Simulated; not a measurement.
# In4As3N at 3 levels of theory: results, times and hardware

The system is a crystal of composition In4As3N. A run at the HSE06 level (8 atoms, 4×2×4 k mesh) needed 3.2 min, on 4 threads of an Arm Neoverse V2.

Cell: 8 atoms, space group Pmm2, edges of 4.115, 8.326 and 5.753 Å, angles of 90°, 24.64 Å³ per atom. Single points with forces, stress and bands on a path, run with an electronic-structure code. Settings: no spin polarisation. Each one ran with 4 threads of an Arm Neoverse V2.

| Method | Basis | k mesh | Gap (eV) | Pressure (GPa) | Largest force (eV/Å) | Wall time |
| --- | --- | --- | --- | --- | --- | --- |
| PBE | PAW, 420 eV | 6×4×4 | none | 2.3 | 0.072 | 27 s |
| r²SCAN | PAW, 500 eV | 6×4×4 | none | 0.0 | 0.001 | 22 s |
| HSE06 | PAW, 420 eV | 4×2×4 | none | −0.1 | 0.076 | 3.2 min |

No ratio to PBE is drawn for r²SCAN or HSE06, since the runs differ in settings.

Starting cell: 8 atoms, space group Pmm2, edges of 4.162, 8.419 and 5.834 Å, angles of 90°, 25.55 Å³ per atom. Relaxation of cell and atoms, run with an electronic-structure code. Settings: plane waves to 500 eV with PAW; a 6×4×4 k mesh; no spin polarisation. r²SCAN took 94 s on 4 threads of an Arm Neoverse V2. Result: relaxed volume 24.64 Å³/atom, no gap.

The HSE06 run was launched with `dft run input.yaml --threads 4 --pin off --max-ram 6451MiB --backend cpu --events-out ev --progress --plain --runs-dir out`.

Each time is the wall time of a single run on a host shared with other jobs, which makes it rough. The program was a development build of December 2026, and later builds may differ in speed. Results belong to these settings; their convergence is not shown here.
